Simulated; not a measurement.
# MnO at 2 levels of theory: results, times and hardware

The system is a crystal of composition MnO. A run at the r²SCAN level (8 atoms, 12×8×8 k mesh) took 46 min, on 2 threads of an Arm Neoverse N1.

Cell: 8 atoms, space group Cmc2_1, edges of 3.468, 5.866 and 5.473 Å, angles of 90°, 13.92 Å³ per atom. Single points with forces, stress and populations, run with an electronic-structure code. Settings: spin-polarised. Each run used 2 threads of an Arm Neoverse N1.
- PBEsol (plane waves to 420 eV with PAW; 8×4×6 mesh; also Bader charges and fields on a grid): 2.9 min; no gap, pressure −12.5 GPa, largest force 0.092 eV/Å
- r²SCAN (plane waves to 500 eV with PAW; 12×8×8 mesh; also analysis of states): 46 min; gap 0.67 eV, pressure −8.0 GPa, largest force 0.049 eV/Å

No cost ratio is given, since the runs differ in settings.

The r²SCAN run was launched with `dft run input.yaml --threads 2 --pin off --max-ram 5120MiB --backend cpu --events-out ev --progress --plain --runs-dir out`.

Times are wall-clock times, each measured once on a host shared with other jobs, which makes it rough. The program was a development build of December 2026, and later builds may differ in speed. With spin, its times can include a search for a lower state. Gaps are read on the k mesh, which can miss the band edges. Some runs may not have reached the lowest state. Results belong to these settings; their convergence is not shown here.
